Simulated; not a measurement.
# What PBE and PBE0 cost for InSn19H30

InSn19H30 has 50 atoms, and is taken here with a charge of +1 and with spin multiplicity 1. A run at the PBE0-D4/def2-SVP level (670 basis functions) needed 9.0 s, on one NVIDIA H100 GPU and 4 threads of an AMD EPYC 7R13 (Zen 3).

Neighbour distances: Sn–Sn 2.81 to 2.85 Å, In–Sn 2.81 to 3.00 Å, Sn–H 1.73 to 1.75 Å, In–H 1.77 Å. Single points, computed with an electronic-structure code. Settings: def2-SVP (670 functions); no search from other starts; density fitting; core potential. Each one ran with one NVIDIA H100 GPU and 4 threads of an AMD EPYC 7R13 (Zen 3).

| Method | Energy (hartree) | HOMO–LUMO gap (eV) | Wall time | Notes |
| --- | --- | --- | --- | --- |
| PBE-D4 | −4279.84328 | 0.14 | 8.0 s | started from an earlier run |
| BHLYP-D4 | −4278.55027 | 2.07 | 8.5 s | started from an earlier run |
| PBE0-D4 | −4280.06195 | 1.02 | 9.0 s |  |

No ratio to PBE-D4 is drawn for BHLYP-D4 or PBE0-D4, because of different settings or a start from an earlier run.

The PBE0-D4 run was launched with `dft run in.yaml --threads 4 --pin off --events-out ev --progress --plain --max-ram 46080MiB --backend cuda --devices 0, --max-vram 37GiB`.

Each time is the wall time of a single run on a shared host, where other jobs can slow it. Other jobs may have used the GPU too. The program was a development build of December 2026, and later builds may differ in speed. The results hold for the settings shown, and need not be converged.
